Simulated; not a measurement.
# The cost of calculations on Zr4AgSe3

The system is a crystal of composition Zr4AgSe3. A run at the r²SCAN level (8 atoms, 8×8×8 k mesh) needed 78 s, on 1 thread of an Intel Xeon at 2.7 GHz. Every run below took under five minutes.

Cell: 8 atoms, space group I4/mmm, edges of 6.728 Å, angles of 131.6°, 131.6° and 70.8°, 20.84 Å³ per atom. Single points with forces and stress, computed with an electronic-structure code. Settings: an 8×8×8 k mesh; no spin polarisation. Each one ran with 1 thread of an Intel Xeon at 2.7 GHz.
- PBE (plane waves to 420 eV with PAW; also bands on a path, DOS, Bader charges and populations): 3.3 min; no gap, pressure 0.0 GPa, largest force 0.002 eV/Å
- r²SCAN (plane waves to 500 eV with PAW): 78 s; no gap, pressure −0.9 GPa, largest force 0.151 eV/Å

No cost ratio is given, since the runs differ in settings.

The r²SCAN run was launched with `dft run input.yaml --threads 1 --pin off --max-ram 2560MiB --backend cpu --events-out ev --progress --plain --runs-dir out`.

Times are wall-clock times, each measured once on a host shared with other jobs, which makes it rough. The times of the program are those of a development build of December 2026. Results belong to these settings; their convergence is not shown here.
